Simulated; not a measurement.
The cost of calculations on C3H7AlO2

C3H7AlO2 has 13 atoms, and is taken here as neutral and with spin multiplicity 1. A run at the CCSD(T)/def2-TZVPP level (295 basis functions) needed 20 min, on 4 threads of an Arm Neoverse V1.

Neighbour distances include: Al–O 1.97 Å, Al–C 1.93 Å, C–O 1.40 to 1.49 Å, C–C 1.49 to 1.50 Å. Single points, computed with an electronic-structure code. Each run used 4 threads of an Arm Neoverse V1.

Method      Basis                       Energy (hartree)  Correlation energy (hartree)  HOMO–LUMO gap (eV)  Dipole (D)  Wall time  Notes
BLYP-D4     def2-TZVPP (295 functions)  −511.39832        –                             4.83                –           3.5 s
revPBE-D4   def2-TZVPP (295 functions)  −511.35498        –                             4.89                –           3.5 s
B97M-V      def2-TZVPP (295 functions)  −511.36882        –                             5.32                –           15 s
r²SCAN-D4   def2-TZVPP (295 functions)  −511.29309        –                             5.51                3.64        8.5 s      also forces
HSE06-D4    def2-TZVPP (295 functions)  −511.03282        –                             6.15                –           6.0 s
PBE0-D4     def2-TZVPP (295 functions)  −511.05339        –                             6.92                –           5.5 s
r²SCAN0-D4  def2-TZVPP (295 functions)  −511.25413        –                             7.33                –           9.0 s
B2PLYP      def2-TZVPP (295 functions)  −511.13640        –                             –                   –           10 s       10 frozen orbitals
MP2         def2-QZVPP (565 functions)  −510.52486        −1.13720                      –                   –           44 s       10 frozen orbitals
RPA@PBE     def2-TZVPP (295 functions)  −511.00548        −1.70479                      –                   –           9.5 s      10 frozen orbitals
CCSD(T)     def2-TZVPP (295 functions)  −510.50989        −1.14153                      –                   –           20 min     10 frozen orbitals

With matching settings and hardware, B2PLYP/def2-TZVPP took about 2.8 times as long as BLYP-D4/def2-TZVPP, RPA@PBE/def2-TZVPP about 2.7 times and CCSD(T)/def2-TZVPP about 330 times. No ratio to BLYP-D4/def2-TZVPP is drawn for r²SCAN-D4/def2-TZVPP or MP2/def2-QZVPP, since the runs differ in settings.

The CCSD(T)/def2-TZVPP run was launched with:
    dft run in.yaml --threads 4 --pin off --events-out ev --progress --plain --max-ram 10444MiB

Times are wall-clock times, each measured once on a shared host, where other jobs can slow it. The program was a development build of December 2026, and later builds may differ in speed. Unless noted, its times include a search for a lower state from other starts. Results belong to these settings; their convergence is not shown here.
